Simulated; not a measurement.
# The cost of calculations on C3H2Al

C3H2Al (SMILES [Al][c]1c[cH+]1) has 6 atoms, and is taken here with a charge of +1 and with spin multiplicity 3, which need not be its ground state. A run at the PBE0/def2-TZVPD level (172 basis functions) needed 13 s, on 1 thread of an Arm Neoverse V1.

Neighbour distances: Al–C 1.89 Å, C–C 1.33 to 1.46 Å, C–H 1.07 Å. Single points, run with an electronic-structure code. Settings: unrestricted. Hardware for each run: 1 thread of an Arm Neoverse V1.

| Method | Basis | Energy (hartree) | Wall time | Notes |
| --- | --- | --- | --- | --- |
| r²SCAN-D4 | def2-SVP (70 functions) | −357.25787 | 3.3 s | no search from other starts |
| HF | STO-3G (26 functions) | −352.04956 | 0.48 s |  |

No ratio is drawn from the two times, since the runs differ in settings. ⟨S²⟩ of the unrestricted determinant reaches 2.18, against 2.00 for a pure spin state.

Another geometry was used too. Neighbour distances: Al–C 2.28 Å, C–C 1.34 to 1.40 Å, C–H 1.08 Å. Single point, run with an electronic-structure code. Settings: def2-TZVPD (172 functions); unrestricted. PBE0 took 13 s on 1 thread of an Arm Neoverse V1. Result: energy −357.27895 hartree.

The PBE0/def2-TZVPD run was launched with `dft run input.yaml --threads 1 --pin off --max-ram 2610MiB --events-out events.jsonl --progress --plain --runs-dir runs`.

Each time is the wall time of a single run on a host shared with other jobs, which makes it rough. The times of the program are those of a development build of December 2026. Unless noted, its times include a search for a lower state from other starts. Results belong to these settings; their convergence is not shown here.
